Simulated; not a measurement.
# Timings for CH2BrSi: HF and r²SCAN

CH2BrSi (SMILES [SiH2]=[C-]Br) has 5 atoms, and is taken here with a charge of −1 and with spin multiplicity 1. A run at the r²SCAN-D4/def2-SVPD level (101 basis functions) took 2.6 s, on 1 thread of an Arm Neoverse V1. Every run below took under ten seconds.

Neighbour distances: C–Br 2.09 Å, Si–C 1.74 Å, Si–H 1.49 to 1.50 Å. Single points, computed with an electronic-structure code. Each run used 1 thread of an Arm Neoverse V1.
- r²SCAN-D4 (def2-SVPD, 101 functions; no search from other starts): 2.6 s; energy −2902.39526 hartree
- HF (STO-3G, 34 functions): 0.20 s; energy −2868.51462 hartree

No ratio is drawn from the two times, since the runs differ in settings.

The r²SCAN-D4/def2-SVPD run was launched with `dft run input.yaml --threads 1 --pin off --max-ram 2610MiB --events-out events.jsonl --progress --plain --runs-dir runs`.

Times are wall-clock times, each measured once on a shared host, where other jobs can slow it. The program was a development build of December 2026, and later builds may differ in speed. Unless noted, its times include a search for a lower state from other starts. Results belong to these settings; their convergence is not shown here.
